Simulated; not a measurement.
# What HF and r²SCAN cost for InPH6O3

InPH6O3 has 11 atoms, and is taken here as neutral and with spin multiplicity 1. A run at the r²SCAN-D4/def2-SVP level (116 basis functions) finished in 2.7 s, on 2 threads of an Arm Neoverse V1. Every run below took under ten seconds.

Neighbour distances include: In–P 3.07 Å, In–O 1.93 to 2.23 Å, P–O 1.50 to 2.07 Å, In–H 1.65 Å. Single points, run with an electronic-structure code. Each one ran with 2 threads of an Arm Neoverse V1.

| Method | Basis | Energy (hartree) | HOMO–LUMO gap (eV) | Wall time | Notes |
| --- | --- | --- | --- | --- | --- |
| r²SCAN-D4 | def2-SVP (116 functions) | −760.42717 | 5.99 | 2.7 s | no search from other starts; core potential |
| HF | STO-3G (57 functions) | −6244.72646 | – | 0.58 s |  |

No ratio is drawn from the two times, since the runs differ in settings.

The r²SCAN-D4/def2-SVP run was launched with `dft run input.yaml --threads 2 --pin off --max-ram 5220MiB --events-out events.jsonl --progress --plain --runs-dir runs`.

Each time is the wall time of a single run on a shared host, where other jobs can slow it. The times of the program are those of a development build of December 2026. Unless noted, its times include a search for a lower state from other starts. Results belong to these settings; their convergence is not shown here.
